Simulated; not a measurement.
# B3SiN3H8O: results and run times by method

B3SiN3H8O (SMILES OB1NBNBN1[SiH3]) has 16 atoms, and is taken here as neutral and with spin multiplicity 1. A run at the CCSD(T)/def2-SVP level (156 basis functions) took 3.5 min, on 2 threads of an AMD EPYC (Zen 3).

Neighbour distances include: Si–N 1.78 Å, B–O 1.38 Å, B–N 1.43 to 1.45 Å, Si–H 1.49 Å. Single points, computed with an electronic-structure code. Each run used 2 threads of an AMD EPYC (Zen 3).
- MP2 (def2-TZVPP, 371 functions; 12 frozen orbitals): 54 s; energy −607.59529 hartree, correlation energy −1.25988 hartree
- CCSD(T) (def2-SVP, 156 functions; 12 frozen orbitals): 3.5 min; energy −606.98187 hartree, correlation energy −1.11149 hartree

No ratio is drawn from the two times, since the runs differ in settings.

Another geometry was used too. Neighbour distances include: Si–N 1.75 Å, B–O 1.37 Å, B–N 1.42 to 1.43 Å, Si–H 1.47 Å. Single point, computed with an electronic-structure code. Settings: def2-SVP (156 functions); no search from other starts. r²SCAN-D4 took 13 s on 2 threads of an AMD EPYC (Zen 3). Result: energy −608.12454 hartree, HOMO–LUMO gap 6.49 eV.

The CCSD(T)/def2-SVP run was launched with `dft run input.yaml --threads 2 --pin off --max-ram 5220MiB --events-out events.jsonl --progress --plain --runs-dir runs`.

Each time is the wall time of a single run on a host shared with other jobs, which makes it rough. The times of the program are those of a development build of December 2026. Unless noted, its times include a search for a lower state from other starts. Results belong to these settings; their convergence is not shown here.
